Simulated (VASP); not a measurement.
# Mg7Cd9O16: results and run times by method

The system is a periodic cell of composition Mg7Cd9O16. A run at the HSE06 level (64 atoms, 1×1×1 k mesh) finished in 15 min in VASP, on one NVIDIA H100 GPU and 4 MPI ranks on an AMD EPYC 7R13 (Zen 3).

Cell: 64 atoms, space group P1, edges of 9.033 Å, angles of 90°, 11.52 Å³ per atom. Single points with forces and stress, run with VASP 6.6.1. Settings: plane waves to 520 eV with PAW (Cd, Mg, O); no spin polarisation.
- PBEsol (1×1×1 shifted mesh; symmetry off): 2.6 min on one NVIDIA H100 GPU and 1 MPI rank on an AMD EPYC 7R13 (Zen 3); gap 1.74 eV, pressure 1.0 GPa, largest force 0.131 eV/Å
- HSE06 (1×1×1 mesh; PRECFOCK = Fast): 15 min on one NVIDIA H100 GPU and 4 MPI ranks on an AMD EPYC 7R13 (Zen 3); gap 1.76 eV, pressure 1.1 GPa, largest force 0.200 eV/Å

No ratio is drawn from the two times, since the runs differ in hardware and settings. The time of HSE06 includes a first step with PBE, which took 3.7 min. A busy host probably lengthened the run of HSE06.

Each step of the HSE06 run was launched with `mpirun -np 4 vasp_gam > vasp.out`.

Times are wall-clock times, each measured once on a host shared with other jobs, which makes it rough. Other jobs may have used the GPU too. Gaps are read on the k mesh, which can miss the band edges. Results belong to these settings; their convergence is not shown here.
